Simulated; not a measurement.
# Timings for CH4BrNaSi2: MP2 and CCSD(T)

CH4BrNaSi2 has 9 atoms, and is taken here as neutral and with spin multiplicity 1. A run at the CCSD(T)/def2-SVP level (117 basis functions) finished in 14 s, on 2 threads of an Arm Neoverse V2. Every run below took under a minute.

Neighbour distances include: Si–Br 2.54 Å, Na–Br 2.74 Å, Si–Si 2.32 Å, Na–Si 2.76 Å. Single points, run with an electronic-structure code. Each one ran with 2 threads of an Arm Neoverse V2.

| Method | Basis | Energy (hartree) | Correlation energy (hartree) | Wall time | Notes |
| --- | --- | --- | --- | --- | --- |
| MP2 | def2-TZVPP (251 functions) | −3353.24342 | −0.85783 | 7.5 s | 21 frozen orbitals |
| CCSD(T) | def2-SVP (117 functions) | −3352.39560 | −0.62884 | 14 s | 21 frozen orbitals |

No ratio is drawn from the two times, since the runs differ in settings.

The CCSD(T)/def2-SVP run was launched with `dft run input.yaml --threads 2 --pin off --max-ram 4350MiB --events-out events.jsonl --progress --plain --runs-dir runs`.

Times are wall-clock times, each measured once on a shared host, where other jobs can slow it. The times of the program are those of a development build of December 2026. Unless noted, its times include a search for a lower state from other starts. The results hold for the settings shown, and need not be converged.
